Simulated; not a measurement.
# How long does r²SCAN take for Cu20O10?

The system is a slab of composition Cu20O10. A run at the r²SCAN level (30 atoms, 6×6×1 k mesh) needed 2.8 min, on 4 threads of an Intel Xeon at 2.6 GHz (Ice Lake).

Cell: 30 atoms, edges of 5.971, 5.971 and 27.039 Å, angles of 90°, 90° and 60°. Single points with forces, computed with an electronic-structure code. Settings: no spin polarisation. Each one ran with 4 threads of an Intel Xeon at 2.6 GHz (Ice Lake).

| Method | Basis | k mesh | Gap (eV) | Largest force (eV/Å) | Wall time |
| --- | --- | --- | --- | --- | --- |
| PBEsol | PAW (an earlier set), 420 eV | 4×4×1 | 0.51 | 0.006 | 56 s |
| r²SCAN | PAW (an earlier set), 500 eV | 6×6×1 | 0.71 | 0.151 | 2.8 min |

No cost ratio is given, since the runs differ in settings.

The r²SCAN run was launched with `dft run input.yaml --threads 4 --pin off --max-ram 6144MiB --backend cpu --events-out ev --progress --plain --runs-dir out`.

Each time is the wall time of a single run on a shared host, where other jobs can slow it. The program was a development build of December 2026, and later builds may differ in speed. Gaps lie between the cell's highest filled and lowest empty level on the k mesh. Results belong to these settings; their convergence is not shown here.
